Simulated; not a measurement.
# The cost of calculations on CH5ClO2Sn

CH5ClO2Sn (SMILES [CH3][Sn]([OH])([OH])[Cl]) has 10 atoms, and is taken here as neutral and with spin multiplicity 1. A run at the CCSD(T)/def2-TZVPP level (255 basis functions) finished in 72 s, on 4 threads of an Intel Xeon 6975P-C (Granite Rapids).

Neighbour distances include: Sn–Cl 2.33 Å, Sn–O 1.95 Å, Sn–C 2.11 Å, O–H 0.96 Å. Single points, computed with an electronic-structure code. Settings: core potential. Each one ran with 4 threads of an Intel Xeon 6975P-C (Granite Rapids).

| Method | Basis | Energy (hartree) | Correlation energy (hartree) | HOMO–LUMO gap (eV) | Dipole (D) | Wall time | Notes |
| --- | --- | --- | --- | --- | --- | --- | --- |
| LDA | def2-TZVPP (255 functions) | −862.97363 | – | 4.92 | – | 0.90 s |  |
| revPBE-D4 | def2-TZVPP (255 functions) | −866.18040 | – | 5.06 | – | 1.2 s |  |
| B97M-V | def2-TZVPP (255 functions) | −866.09992 | – | 5.74 | – | 4.4 s |  |
| r²SCAN-D4 | def2-TZVPP (255 functions) | −866.21915 | – | 5.68 | 1.37 | 2.7 s | also forces |
| HSE06-D4 | def2-TZVPP (255 functions) | −865.89366 | – | 6.83 | – | 2.3 s |  |
| PBE0-D4 | def2-TZVPP (255 functions) | −865.91253 | – | 7.61 | – | 2.0 s |  |
| r²SCAN0-D4 | def2-TZVPP (255 functions) | −866.15838 | – | 8.04 | – | 3.0 s |  |
| PBE-QIDH | def2-TZVPP (255 functions) | −865.60565 | – | – | – | 3.7 s | 12 frozen orbitals |
| MP2 | def2-TZVPD (264 functions) | −864.94563 | −1.39606 | – | – | 11 s | no frozen orbitals; also forces |
| RPA@PBE | def2-TZVPP (255 functions) | −865.27537 | −1.79502 | – | – | 4.1 s | 12 frozen orbitals |
| CCSD(T) | def2-TZVPP (255 functions) | −864.79443 | −1.24260 | – | – | 72 s | 12 frozen orbitals |

With matching settings and hardware, PBE-QIDH/def2-TZVPP took about 2.9 times as long as revPBE-D4/def2-TZVPP, RPA@PBE/def2-TZVPP about 3.3 times and CCSD(T)/def2-TZVPP about 58 times. No ratio to revPBE-D4/def2-TZVPP is drawn for r²SCAN-D4/def2-TZVPP or MP2/def2-TZVPD, since the runs differ in settings.

The CCSD(T)/def2-TZVPP run was launched with `dft run in.yaml --threads 4 --pin off --events-out ev --progress --plain --max-ram 10444MiB`.

Each time is the wall time of a single run on a shared host, where other jobs can slow it. The program was a development build of December 2026, and later builds may differ in speed. Unless noted, its times include a search for a lower state from other starts. Results belong to these settings; their convergence is not shown here.
